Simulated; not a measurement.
# The cost of calculations on AlSiNH3

AlSiNH3 (SMILES [AlH2][N]=[SiH-]) has 6 atoms, and is taken here with a charge of −1 and with spin multiplicity 1. A run at the CCSD(T)/def2-SVPD level (92 basis functions) took 4.8 s, on 1 thread of an Intel Xeon Platinum 8488C (Sapphire Rapids). Every run below took under ten seconds.

Neighbour distances: Si–N 1.66 Å, Al–N 1.73 Å, Si–H 1.59 Å, Al–H 1.62 Å. Single points, run with an electronic-structure code. Hardware for each run: 1 thread of an Intel Xeon Platinum 8488C (Sapphire Rapids).
- PBE0 (def2-TZVPD, 150 functions; also forces): 6.3 s; energy −588.23356 hartree, HOMO–LUMO gap 3.77 eV
- MP2 (def2-TZVPPD, 184 functions; 11 frozen orbitals): 5.7 s; energy −587.50452 hartree, correlation energy −0.41784 hartree
- CCSD(T) (def2-SVPD, 92 functions; 11 frozen orbitals): 4.8 s; energy −587.24135 hartree, correlation energy −0.40481 hartree

No ratio to PBE0/def2-TZVPD is drawn for MP2/def2-TZVPPD or CCSD(T)/def2-SVPD, since the runs differ in settings.

The CCSD(T)/def2-SVPD run was launched with `dft run input.yaml --threads 1 --pin off --max-ram 2610MiB --events-out events.jsonl --progress --plain --runs-dir runs`.

Each time is the wall time of a single run on a shared host, where other jobs can slow it. The times of the program are those of a development build of December 2026. Unless noted, its times include a search for a lower state from other starts. Results belong to these settings; their convergence is not shown here.
